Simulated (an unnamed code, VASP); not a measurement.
# FeTl: results and run times by method

The system is a crystal of composition FeTl. A relaxation of cell and atoms at the r²SCAN level (2 atoms, 12×12×12 k mesh) took 3.4 min in the unnamed code, on 1 thread of an Arm Neoverse V1.

Starting cell: 2 atoms, space group Pm-3m, edges of 3.557 Å, angles of 90°, 22.50 Å³ per atom. Relaxation of cell and atoms, run with the unnamed code. Further output: populations. Settings: plane waves to 500 eV with PAW; a 12×12×12 k mesh; spin-polarised. r²SCAN took 3.4 min on 1 thread of an Arm Neoverse V1. Result: relaxed volume 18.50 Å³/atom, no gap, net moment 2.98 μB.

Starting cell: 2 atoms, space group Pm-3m, edges of 3.224 Å, angles of 90°, 16.76 Å³ per atom. Relaxation of cell and atoms, computed with VASP 6.6.1. Further output: populations. Settings: plane waves to 600 eV with PAW (Fe, Tl_d); a 14×14×14 k mesh; spin-polarised; PBEsol. Result: relaxed volume 16.66 Å³/atom, no gap, net moment 2.30 μB.

The r²SCAN run was launched with `dft run input.yaml --threads 1 --pin off --max-ram 2560MiB --backend cpu --events-out ev --progress --plain --runs-dir out`.

Each time is the wall time of a single run on a shared host, where other jobs can slow it. The unnamed code was a development build of December 2026, and later builds may differ in speed. With spin, its times can include a search for a lower state. Some runs may not have reached the lowest state. Results belong to these settings; their convergence is not shown here.
